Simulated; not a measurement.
# CH3BN at 2 levels of theory: results, times and hardware

CH3BN has 6 atoms, and is taken here as neutral and with spin multiplicity 2. A run at the r²SCAN-D4/def2-SVP level (57 basis functions) needed 1.5 s, on 1 thread of an Arm Neoverse V2. Every run below took under ten seconds.

Neighbour distances: C–N 1.29 Å, B–N 1.40 Å, B–C 1.53 Å, B–H 1.15 Å. No bond of normal length joins CHBN, H and H, which come within 0.78 Å. Single points, computed with an electronic-structure code. Settings: unrestricted. Hardware for each run: 1 thread of an Arm Neoverse V2.
- r²SCAN-D4 (def2-SVP, 57 functions; no search from other starts): 1.5 s; energy −119.19602 hartree
- HF (STO-3G, 18 functions): 0.08 s; energy −117.07877 hartree

No cost ratio is given, since the runs differ in settings.

The r²SCAN-D4/def2-SVP run was launched with `dft run input.yaml --threads 1 --pin off --max-ram 2610MiB --events-out events.jsonl --progress --plain --runs-dir runs`.

Times are wall-clock times, each measured once on a shared host, where other jobs can slow it. The times of the program are those of a development build of December 2026. Unless noted, its times include a search for a lower state from other starts. Results belong to these settings; their convergence is not shown here.
